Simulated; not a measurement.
CH4FInOS at 11 levels of theory: results, times and hardware

CH4FInOS (SMILES C[O][In]([F])[SH]) has 9 atoms, and is taken here as neutral and with spin multiplicity 1. A run at the CCSD(T)/def2-TZVPP level (241 basis functions) finished in 2.1 min, on 4 threads of an Intel Xeon at 2.8 GHz.

Neighbour distances include: In–S 2.35 Å, In–F 1.95 Å, In–O 1.96 Å, C–O 1.41 Å. Single points, computed with an electronic-structure code. Settings: core potential. Each one ran with 4 threads of an Intel Xeon at 2.8 GHz.

Method     Basis                       Energy (hartree)  Correlation energy (hartree)  HOMO–LUMO gap (eV)  Dipole (D)  Wall time  Notes
BLYP-D4    def2-TZVPP (241 functions)  −804.01025        –                             3.30                –           1.8 s
revPBE-D4  def2-TZVPP (241 functions)  −804.00395        –                             3.42                –           1.7 s
B97M-V     def2-TZVPP (241 functions)  −803.92167        –                             3.88                –           7.0 s
r²SCAN-D4  def2-TZVPP (241 functions)  −804.02461        –                             3.87                1.88        3.7 s      also forces
BHLYP-D4   def2-TZVPP (241 functions)  −803.90519        –                             7.90                –           2.5 s
HSE06-D4   def2-TZVPP (241 functions)  −803.70121        –                             4.95                –           2.7 s
PBE0-D4    def2-TZVPP (241 functions)  −803.71986        –                             5.72                –           2.5 s
B2PLYP     def2-TZVPP (241 functions)  −803.60305        –                             –                   –           4.7 s      12 frozen orbitals
MP2        def2-QZVPP (443 functions)  −802.81855        −1.38334                      –                   –           14 s       12 frozen orbitals
RPA@PBE    def2-TZVPP (241 functions)  −803.05687        −1.72735                      –                   –           4.9 s      12 frozen orbitals
CCSD(T)    def2-TZVPP (241 functions)  −802.59695        −1.18547                      –                   –           2.1 min    12 frozen orbitals

At the same numerical settings on the same kind of machine, B2PLYP/def2-TZVPP took about 2.6 times as long as BLYP-D4/def2-TZVPP, RPA@PBE/def2-TZVPP about 2.7 times and CCSD(T)/def2-TZVPP about 68 times. No ratio to BLYP-D4/def2-TZVPP is drawn for r²SCAN-D4/def2-TZVPP or MP2/def2-QZVPP, since the runs differ in settings.

The CCSD(T)/def2-TZVPP run was launched with:
    dft run in.yaml --threads 4 --pin off --events-out ev --progress --plain --max-ram 10444MiB

Each time is the wall time of a single run on a shared host, where other jobs can slow it. The times of the program are those of a development build of December 2026. Unless noted, its times include a search for a lower state from other starts. Results belong to these settings; their convergence is not shown here.
